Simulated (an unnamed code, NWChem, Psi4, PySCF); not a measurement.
# BClF2 at 19 levels of theory: results, times and hardware

BClF2 has 4 atoms, and is taken here with a charge of +1 and with spin multiplicity 2. A run at the CCSD(T)/aug-cc-pVDZ level (96 basis functions) took 97 s in the unnamed code, on 1 thread of an Arm Neoverse V1.

Neighbour distances: B–Cl 1.74 Å, B–F 1.31 Å. Single points, computed with the unnamed code. Settings: unrestricted. Each one ran with 1 thread of an Arm Neoverse V1.

| Method | Basis | Energy (hartree) | Correlation energy (hartree) | Wall time | Notes |
| --- | --- | --- | --- | --- | --- |
| BLYP | aug-cc-pVDZ (96 functions) | −684.44155 | – | 16 s |  |
| PBE | aug-cc-pVDZ (96 functions) | −684.05010 | – | 15 s |  |
| r²SCAN | aug-cc-pVDZ (96 functions) | −684.33051 | – | 35 s |  |
| HF | aug-cc-pVDZ (96 functions) | −682.81755 | – | 7.5 s |  |
| B3LYP | aug-cc-pVDZ (96 functions) | −684.47005 | – | 17 s |  |
| PBE0 | aug-cc-pVDZ (96 functions) | −684.07998 | – | 19 s |  |
| ωB97M-V | aug-cc-pVDZ (96 functions) | −684.37926 | – | 2.4 min |  |
| B2PLYP | aug-cc-pVDZ (96 functions) | −684.15586 | – | 27 s | 8 frozen orbitals |
| MP2 | aug-cc-pVDZ (96 functions) | −683.41179 | −0.59423 | 8.4 s | 8 frozen orbitals |
| RPA@PBE | aug-cc-pVDZ (96 functions) | −683.68628 | −0.95243 | 24 s | 8 frozen orbitals |
| CCSD(T) | aug-cc-pVDZ (96 functions) | −683.44890 | −0.63134 | 97 s | 8 frozen orbitals |
| CCSDT | STO-3G (24 functions) | −674.92604 | −0.12500 | 3.3 s | 8 frozen orbitals |
| CCSDT(Q) | STO-3G (24 functions) | −674.92679 | −0.12575 | 4.2 s | 8 frozen orbitals |

No ratio to PBE/aug-cc-pVDZ is drawn for the higher levels, because of different settings or searches for a lower state. MP2/aug-cc-pVDZ gives 94 % of the correlation energy of CCSD(T)/aug-cc-pVDZ.

The geometry is the same as above. Single points, run with Psi4 1.11. Settings: aug-cc-pVDZ (96 functions); unrestricted.

| Method | Energy (hartree) | Correlation energy (hartree) | Hardware | Notes |
| --- | --- | --- | --- | --- |
| SVWN5 | −681.43908 | – | 1 thread, Intel Xeon Platinum 8488C (Sapphire Rapids) | also forces |
| r²SCAN | −684.33046 | – | 1 thread, Intel Xeon Platinum 8488C (Sapphire Rapids) | also forces |
| HF | −682.81755 | – | 1 thread, Intel Xeon Platinum 8259CL (Cascade Lake) |  |
| ωB97X | −684.39737 | – | 1 thread, Intel Xeon Platinum 8488C (Sapphire Rapids) | also forces |
| DSD-PBEP86 | −683.76161 | – | 1 thread, Intel Xeon Platinum 8259CL (Cascade Lake) | 8 frozen orbitals; density fitting for correlation |
| MP2 | −683.41179 | −0.59423 | 1 thread, Intel Xeon Platinum 8259CL (Cascade Lake) | 8 frozen orbitals |
| MP3 | −683.42286 | −0.60530 | 1 thread, Intel Xeon Platinum 8259CL (Cascade Lake) | 8 frozen orbitals |
| CCSD | −683.43269 | −0.61514 | 1 thread, Intel Xeon Platinum 8223CL (Skylake/Cascade Lake) | 8 frozen orbitals |

MP2 gives 97 % of the correlation energy of CCSD.

The geometry is the same as above. Single points, run with NWChem 7.3.0. Settings: aug-cc-pVDZ (96 functions); unrestricted.

| Method | Energy (hartree) | Correlation energy (hartree) | Hardware | Notes |
| --- | --- | --- | --- | --- |
| PBE | −684.05010 | – | 1 thread, Intel Xeon Platinum 8488C (Sapphire Rapids) |  |
| r²SCAN | −684.33045 | – | 1 thread, Intel Xeon Platinum 8488C (Sapphire Rapids) |  |
| HF | −682.81755 | – | 1 thread, Intel Xeon 6975P-C (Granite Rapids) |  |
| ωB97X | −684.39734 | – | 1 thread, Intel Xeon Platinum 8488C (Sapphire Rapids) |  |
| B2PLYP | −684.15586 | – | 1 thread, Intel Xeon Platinum 8488C (Sapphire Rapids) | 8 frozen orbitals |
| MP2 | −683.41179 | −0.59423 | 1 thread, Intel Xeon 6975P-C (Granite Rapids) | 8 frozen orbitals |

The geometry is the same as above. Single points, run with PySCF 2.14.0. Settings: aug-cc-pVDZ (96 functions); unrestricted.

| Method | Energy (hartree) | Correlation energy (hartree) | Hardware | Notes |
| --- | --- | --- | --- | --- |
| PBE | −684.05010 | – | 1 thread, Intel Xeon 6975P-C (Granite Rapids) |  |
| TPSS | −684.50206 | – | 1 thread, Intel Xeon 6975P-C (Granite Rapids) |  |
| B3LYP | −684.47005 | – | 1 thread, Arm Neoverse V1 |  |
| B2PLYP | −684.15586 | – | 1 thread, Arm Neoverse V1 | 8 frozen orbitals |
| CCSD(T) | −683.44890 | −0.63134 | 1 thread, Intel Xeon 6975P-C (Granite Rapids) | 8 frozen orbitals |

The CCSD(T)/aug-cc-pVDZ (unnamed code) run was launched with `dft run molecule.yaml --threads 1 --pin off --max-ram 3480MiB --events-out events.jsonl --progress --plain --runs-dir runs`.

Times are wall-clock times, each measured once on a host shared with other jobs, which makes it rough. The times of the unnamed code are those of a development build of December 2026. Unless noted, its times include a search for a lower state from other starts. The results hold for the settings shown, and need not be converged.
